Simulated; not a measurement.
# How long does CCSD(T) take for Cd2H2F2?

Cd2H2F2 has 6 atoms, and is taken here as neutral and with spin multiplicity 1. A run at the CCSD(T)/def2-TZVP level (154 basis functions) finished in 1.9 min, on 4 threads of an Arm Neoverse V1, building on an earlier run. Every run below took under five minutes.

Neighbour distances: Cd–Cd 3.38 Å, Cd–F 2.13 Å, Cd–H 1.66 Å. Single points, run with an electronic-structure code. Settings: def2-TZVP (154 functions); no search from other starts; core potential; started from an earlier run. Each one ran with 4 threads of an Arm Neoverse V1.

| Method | Energy (hartree) | Correlation energy (hartree) | HOMO–LUMO gap (eV) | Wall time | Notes |
| --- | --- | --- | --- | --- | --- |
| LDA | −534.69774 | – | 5.32 | 0.80 s |  |
| PBE-D4 | −536.38109 | – | 5.37 | 1.4 s |  |
| B97M-V | −536.48895 | – | 5.65 | 7.0 s |  |
| r²SCAN-D4 | −536.60526 | – | 5.97 | 3.9 s | also forces |
| HF | −533.91356 | – | 12.82 | 1.4 s |  |
| HSE06-D4 | −536.34742 | – | 6.65 | 2.1 s |  |
| LC-ωPBE | −536.50670 | – | 12.25 | 1.8 s |  |
| PBE0-D4 | −536.35851 | – | 7.42 | 2.0 s |  |
| RPA@PBE | −535.94951 | −2.12189 | – | 4.0 s | 2 frozen orbitals |
| CCSD(T) | −535.43961 | −1.52606 | – | 1.9 min | 2 frozen orbitals |

No ratio to PBE-D4 is drawn for the higher levels, because of different settings or a start from an earlier run.

The CCSD(T) run was launched with `dft run in.yaml --threads 4 --pin off --events-out ev --progress --plain --max-ram 3916MiB`.

Each time is the wall time of a single run on a host shared with other jobs, which makes it rough. The times of the program are those of a development build of December 2026. Results belong to these settings; their convergence is not shown here.
